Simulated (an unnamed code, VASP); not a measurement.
# Mg3As4Te: PBEsol and r²SCAN

The system is a crystal of composition Mg3As4Te. A relaxation of cell and atoms at the r²SCAN+rVV10 level (8 atoms, 4×4×4 k mesh) took 30 min in VASP, with 1 MPI rank on an AMD EPYC (Zen 5).

Starting cell: 8 atoms, space group P-43m, edges of 6.421 Å, angles of 90°, 33.09 Å³ per atom. Relaxation of cell and atoms, computed with VASP 6.6.1. Settings: plane waves to 660 eV with PAW (As, Mg, Te); a 4×4×4 k mesh; no spin polarisation. r²SCAN+rVV10 took 30 min with 1 MPI rank on an AMD EPYC (Zen 5). Result: relaxed volume 32.35 Å³/atom, gap 0.78 eV.

The time of r²SCAN+rVV10 includes a first relaxation with PBE, which took 5.2 min.

Starting cell: 8 atoms, space group P-43m, edges of 5.760 Å, angles of 90°, 23.89 Å³ per atom. Relaxation of cell and atoms, run with the unnamed code. Settings: plane waves to 420 eV with PAW; a 4×4×4 k mesh; no spin polarisation; PBEsol. Result: relaxed volume 33.09 Å³/atom, gap 0.60 eV.

Each step of the r²SCAN+rVV10 run was launched with `mpirun -np 1 vasp_std > vasp.out`.

Times are wall-clock times, each measured once on a host shared with other jobs, which makes it rough. Gaps are read on the k mesh, which can miss the band edges. The results hold for the settings shown, and need not be converged.
